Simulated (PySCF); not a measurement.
# What BHandHLYP and PBE0 cost for C6H7NO

C6H7NO (SMILES c1cc(C2CC2)no1) has 15 atoms, and is taken here as neutral and with spin multiplicity 1. An NMR calculation at the PBE0/pcSseg-1 level (171 basis functions) took 27 s in PySCF, on 1 thread of an Arm Neoverse V1. Every run below took under a minute.

Neighbour distances include: N–O 1.35 Å, C–O 1.33 Å, C–N 1.31 Å, C–C 1.36 to 1.51 Å. NMR calculations, computed with PySCF 2.14.0 (with in-house routines). Settings: density fitting. Hardware for each run: 1 thread of an Arm Neoverse V1.

| Method | Basis | Mean C shielding (ppm) | Mean H shielding (ppm) | HOMO–LUMO gap (eV) | Wall time | Notes |
| --- | --- | --- | --- | --- | --- | --- |
| BHandHLYP | STO-3G (47 functions) | 166.6 | 30.08 | 10.46 | 4.9 s | continuum solvent, benzene |
| PBE0 | pcSseg-1 (171 functions) | 105.5 | 28.68 | 7.12 | 27 s | also field gradients and fields on a grid |

No ratio is drawn from the two times, since the runs differ in settings.

Times are wall-clock times, each measured once on a shared host, where other jobs can slow it. The results hold for the settings shown, and need not be converged.
